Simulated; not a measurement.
CH5GeNSSi at 2 levels of theory: results, times and hardware

CH5GeNSSi has 10 atoms, and is taken here with a charge of −1 and with spin multiplicity 2. A run at the CAM-B3LYP-D3(BJ)/6-31G level (81 basis functions) took 14 s, on 4 threads of an Arm Neoverse V2. Every run below took under a minute.

Neighbour distances include: Ge–S 2.11 Å, Ge–N 2.02 Å, Si–S 1.95 Å, C–N 1.05 Å. The geometry need not be a minimum. Single point with forces, computed with an electronic-structure code. Settings: 6-31G (81 functions); unrestricted. CAM-B3LYP-D3(BJ) took 14 s on 4 threads of an Arm Neoverse V2. Result: energy −2859.98128 hartree.

Another geometry was used too. Neighbour distances include: Ge–S 2.30 Å, Ge–N 2.16 Å, Si–S 2.11 Å, C–N 1.15 Å. The geometry need not be a minimum. Single point with forces, run with an electronic-structure code. Settings: cc-pVTZ (241 functions); unrestricted. HF took 47 s on 4 threads of an Arm Neoverse V2. Result: energy −2857.10770 hartree.

The CAM-B3LYP-D3(BJ)/6-31G run was launched with:
    dft run in.yaml --threads 4 --pin off --events-out ev --progress --plain --max-ram 10444MiB

Times are wall-clock times, each measured once on a shared host, where other jobs can slow it. The times of the program are those of a development build of December 2026. Unless noted, its times include a search for a lower state from other starts. The results hold for the settings shown, and need not be converged.
